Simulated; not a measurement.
C6H3NOSe: results and run times by method

C6H3NOSe (SMILES N#Cc1cc[se]c1C=O) has 12 atoms, and is taken here as neutral and with spin multiplicity 1. A run at the CCSD(T)/def2-SVP level (159 basis functions) took 2.1 min, on 2 threads of an Arm Neoverse V2. Every run below took under five minutes.

Neighbour distances include: C–Se 1.85 to 1.86 Å, C–O 1.21 Å, C–N 1.17 Å, C–C 1.37 to 1.46 Å. Single points, computed with an electronic-structure code. Hardware for each run: 2 threads of an Arm Neoverse V2.

Method   Basis                       Energy (hartree)  Correlation energy (hartree)  Wall time  Notes
MP2      def2-TZVPP (338 functions)  −2759.81749       −1.61975                      28 s       17 frozen orbitals
CCSD(T)  def2-SVP (159 functions)    −2758.90871       −1.41948                      2.1 min    17 frozen orbitals

No ratio is drawn from the two times, since the runs differ in settings.

Another geometry was used too. Neighbour distances include: C–Se 1.85 to 1.87 Å, C–O 1.20 Å, C–N 1.15 Å, C–C 1.36 to 1.45 Å. Single point, computed with an electronic-structure code. Settings: def2-SVP (159 functions); no search from other starts. r²SCAN-D4 took 4.5 s on 2 threads of an Arm Neoverse V2. Result: energy −2761.16376 hartree, HOMO–LUMO gap 2.96 eV.

The CCSD(T)/def2-SVP run was launched with:
    dft run input.yaml --threads 2 --pin off --max-ram 5220MiB --events-out events.jsonl --progress --plain --runs-dir runs

Times are wall-clock times, each measured once on a host shared with other jobs, which makes it rough. The program was a development build of December 2026, and later builds may differ in speed. Unless noted, its times include a search for a lower state from other starts. Results belong to these settings; their convergence is not shown here.
